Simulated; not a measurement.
# Cd4Pb32I72: results and run times by method

The system is a slab of composition Cd4Pb32I72. A run at the HSE06 level (108 atoms, 1×1×1 k mesh) took 27 min, on one NVIDIA H100 GPU and 11 threads of an AMD EPYC 7R13 (Zen 3).

Cell: 108 atoms, edges of 27.065, 27.040 and 18.000 Å, angles of 90°, 90° and 120°. Single point with forces, populations and analysis of states, computed with an electronic-structure code. Settings: plane waves to 420 eV with PAW; a 1×1×1 k mesh; no spin polarisation. HSE06 took 27 min on one NVIDIA H100 GPU and 11 threads of an AMD EPYC 7R13 (Zen 3). Result: gap 3.30 eV, largest force 0.161 eV/Å.

Another structure of this composition, at the start: 108 atoms, edges of 27.054, 27.054 and 18.000 Å, angles of 90°, 90° and 120°. Relaxation of the atoms and part of the cell, computed with an electronic-structure code. Further output: populations. Settings: plane waves to 420 eV with PAW; a 1×1×1 k mesh; no spin polarisation. PBEsol took 44 s on one NVIDIA H100 GPU and 11 threads of an AMD EPYC 7R13 (Zen 3). Result: gap 2.48 eV.

The HSE06 run was launched with `dft run in.yaml --threads 11 --pin off --max-ram 154850MiB --runs-dir r --events-out ev --progress --plain --backend cuda --devices 0, --max-vram 75GiB`.

Times are wall-clock times, each measured once on a shared host, where other jobs can slow it. Other jobs may have used the GPU too. The program was a development build of December 2026, and later builds may differ in speed. Gaps lie between the cell's highest filled and lowest empty level on the k mesh. Results belong to these settings; their convergence is not shown here.
